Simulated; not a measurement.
# What r²SCAN and PBE0 cost for SnH2O2F2

SnH2O2F2 (SMILES [OH][Sn]([OH])([F])[F]) has 7 atoms, and is taken here as neutral and with spin multiplicity 3, which need not be its ground state. A run at the PBE0/def2-TZVPD level (234 basis functions) took 47 s, on 2 threads of an Arm Neoverse V1.

Neighbour distances: Sn–F 1.92 Å, Sn–O 1.95 Å, O–H 0.97 Å. Single point, run with an electronic-structure code. Settings: def2-TZVPD (234 functions); unrestricted; core potential. PBE0 took 47 s on 2 threads of an Arm Neoverse V1. Result: energy −565.36434 hartree.

Another geometry was used too. Neighbour distances: Sn–F 1.89 Å, Sn–O 1.86 Å, O–H 0.96 Å. Single point, run with an electronic-structure code. Settings: def2-SVP (92 functions); unrestricted; no search from other starts; core potential. r²SCAN-D4 took 4.8 s on 2 threads of an Arm Neoverse V1. Result: energy −565.13339 hartree.

The PBE0/def2-TZVPD run was launched with `dft run input.yaml --threads 2 --pin off --max-ram 5220MiB --events-out events.jsonl --progress --plain --runs-dir runs`.

Each time is the wall time of a single run on a shared host, where other jobs can slow it. The program was a development build of December 2026, and later builds may differ in speed. Unless noted, its times include a search for a lower state from other starts. The results hold for the settings shown, and need not be converged.
